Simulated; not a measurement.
# C3H10BeSi at 2 levels of theory: results, times and hardware

C3H10BeSi (SMILES [BeH][CH2][SiH2]CC) has 15 atoms, and is taken here as neutral and with spin multiplicity 3, which need not be its ground state. A run at the PBE0/def2-SVPD level (176 basis functions) took 29 s, on 2 threads of an Intel Xeon at 2.7 GHz.

Neighbour distances include: Si–C 1.88 to 1.89 Å, C–C 1.53 Å, Be–C 1.67 Å, Si–H 1.50 Å. Single point, run with an electronic-structure code. Settings: def2-SVPD (176 functions); unrestricted. PBE0 took 29 s on 2 threads of an Intel Xeon at 2.7 GHz. Result: energy −423.87422 hartree.

Another geometry was used too. Neighbour distances include: Si–C 1.89 to 1.91 Å, C–C 1.52 Å, Be–C 1.73 Å, Si–H 1.47 Å. Single point, computed with an electronic-structure code. Settings: def2-SVP (119 functions); unrestricted; no search from other starts. r²SCAN-D4 took 4.2 s on 2 threads of an Intel Xeon at 2.7 GHz. Result: energy −424.06034 hartree.

The PBE0/def2-SVPD run was launched with `dft run input.yaml --threads 2 --pin off --max-ram 4350MiB --events-out events.jsonl --progress --plain --runs-dir runs`.

Each time is the wall time of a single run on a host shared with other jobs, which makes it rough. The times of the program are those of a development build of December 2026. Unless noted, its times include a search for a lower state from other starts. Results belong to these settings; their convergence is not shown here.
